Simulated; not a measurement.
# How long does HSE06 take for Mg8Al16SeO31?

The system is a supercell of composition Mg8Al16SeO31 with a charge of +1 per cell. A run at the HSE06 level (56 atoms, 1×1×1 shifted k mesh) finished in 47 s, on one NVIDIA H100 GPU and 2 threads of an AMD EPYC 7R13 (Zen 3). Every run below took under a minute.

Cell: 56 atoms, edges of 8.106 Å, angles of 90°, 9.51 Å³ per atom. Single point with forces, populations, fields on a grid and analysis of states, computed with an electronic-structure code. Settings: plane waves to 420 eV with PAW; a 1×1×1 shifted k mesh; spin-polarised; symmetry off. HSE06 took 47 s on one NVIDIA H100 GPU and 2 threads of an AMD EPYC 7R13 (Zen 3). Result: gap 1.55 eV, largest force 0.334 eV/Å, net moment 1.00 μB.

Starting cell: 56 atoms, edges of 8.106 Å, angles of 90°, 9.51 Å³ per atom. Its atoms' positions may differ from those above. Relaxation of the atoms, run with an electronic-structure code. Further output: populations. Settings: plane waves to 420 eV with PAW; a 1×1×1 shifted k mesh; spin-polarised; symmetry off. PBEsol took 42 s on one NVIDIA H100 GPU and 2 threads of an AMD EPYC 7R13 (Zen 3). Result: gap 0.31 eV, net moment 1.00 μB.

The HSE06 run was launched with `dft run in.yaml --threads 2 --pin off --max-ram 30400MiB --runs-dir r --events-out ev --progress --plain --backend cuda --devices 0, --max-vram 18GiB`.

Each time is the wall time of a single run on a shared host, where other jobs can slow it. Other jobs may have used the GPU too. The times of the program are those of a development build of December 2026. With spin, its times can include a search for a lower state. Gaps lie between the cell's highest filled and lowest empty level on the k mesh. The 1×1×1 mesh is coarse, and a denser one would cost more. The results hold for the settings shown, and need not be converged.
